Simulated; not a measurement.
# C2H5BCl2 at 11 levels of theory: results, times and hardware

C2H5BCl2 has 10 atoms, and is taken here as neutral and with spin multiplicity 1. A run at the CCSD(T)/def2-TZVPP level (247 basis functions) finished in 2.1 min, on 4 threads of an Arm Neoverse V1.

Neighbour distances include: C–Cl 1.75 to 1.90 Å, B–Cl 2.11 Å, C–C 1.50 Å, B–C 1.56 Å. Single points, run with an electronic-structure code. Each one ran with 4 threads of an Arm Neoverse V1.

| Method | Basis | Energy (hartree) | Correlation energy (hartree) | HOMO–LUMO gap (eV) | Dipole (D) | Wall time | Notes |
| --- | --- | --- | --- | --- | --- | --- | --- |
| BLYP-D4 | def2-TZVPP (247 functions) | −1024.47013 | – | 5.02 | – | 2.2 s |  |
| revPBE-D4 | def2-TZVPP (247 functions) | −1024.34679 | – | 5.05 | – | 2.1 s |  |
| B97M-V | def2-TZVPP (247 functions) | −1024.29165 | – | 5.74 | – | 11 s |  |
| r²SCAN-D4 | def2-TZVPP (247 functions) | −1024.39309 | – | 5.56 | 1.87 | 5.5 s | also forces |
| CAM-B3LYP-D4 | def2-TZVPP (247 functions) | −1024.48460 | – | 9.99 | – | 3.7 s |  |
| HSE06-D4 | def2-TZVPP (247 functions) | −1024.06654 | – | 6.65 | – | 3.6 s |  |
| PBE0-D4 | def2-TZVPP (247 functions) | −1024.08920 | – | 7.44 | – | 3.3 s |  |
| B2PLYP | def2-TZVPP (247 functions) | −1024.15365 | – | – | – | 5.5 s | 13 frozen orbitals |
| MP2 | def2-QZVPP (461 functions) | −1023.29736 | −0.90393 | – | – | 20 s | 13 frozen orbitals |
| RPA@PBE | def2-TZVPP (247 functions) | −1023.70673 | −1.40047 | – | – | 5.0 s | 13 frozen orbitals |
| CCSD(T) | def2-TZVPP (247 functions) | −1023.29550 | −0.93219 | – | – | 2.1 min | 13 frozen orbitals |

With matching settings and hardware, B2PLYP/def2-TZVPP took about 2.6 times as long as BLYP-D4/def2-TZVPP, RPA@PBE/def2-TZVPP about 2.3 times and CCSD(T)/def2-TZVPP about 58 times. No ratio to BLYP-D4/def2-TZVPP is drawn for r²SCAN-D4/def2-TZVPP or MP2/def2-QZVPP, since the runs differ in settings.

The CCSD(T)/def2-TZVPP run was launched with `dft run in.yaml --threads 4 --pin off --events-out ev --progress --plain --max-ram 10444MiB`.

Each time is the wall time of a single run on a host shared with other jobs, which makes it rough. The program was a development build of December 2026, and later builds may differ in speed. Unless noted, its times include a search for a lower state from other starts. Results belong to these settings; their convergence is not shown here.
